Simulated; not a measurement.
# What r²SCAN and CCSD(T) cost for C4H7F3Si

C4H7F3Si (SMILES C=C([SiH3])CC(F)(F)F) has 15 atoms, and is taken here as neutral and with spin multiplicity 1. A run at the CCSD(T)/def2-SVP level (151 basis functions) took 54 s, on 4 threads of an Arm Neoverse V1. Every run below took under a minute.

Neighbour distances include: Si–C 1.89 Å, C–F 1.34 to 1.35 Å, C–C 1.34 to 1.51 Å, Si–H 1.49 Å. Single points, computed with an electronic-structure code. Each run used 4 threads of an Arm Neoverse V1.
- MP2 (def2-TZVPP, 357 functions; 12 frozen orbitals): 12 s; energy −744.51164 hartree, correlation energy −1.51910 hartree
- CCSD(T) (def2-SVP, 151 functions; 12 frozen orbitals): 54 s; energy −743.62743 hartree, correlation energy −1.28228 hartree

No cost ratio is given, since the runs differ in settings.

Another geometry was used too. Neighbour distances include: Si–C 1.89 Å, C–F 1.34 to 1.35 Å, C–C 1.32 to 1.51 Å, Si–H 1.46 to 1.47 Å. Single point, computed with an electronic-structure code. Settings: def2-SVP (151 functions); no search from other starts. r²SCAN-D4 took 2.3 s on 4 threads of an Arm Neoverse V1. Result: energy −744.96345 hartree.

The CCSD(T)/def2-SVP run was launched with `dft run input.yaml --threads 4 --pin off --max-ram 7830MiB --events-out events.jsonl --progress --plain --runs-dir runs`.

Each time is the wall time of a single run on a host shared with other jobs, which makes it rough. The times of the program are those of a development build of December 2026. Unless noted, its times include a search for a lower state from other starts. The results hold for the settings shown, and need not be converged.
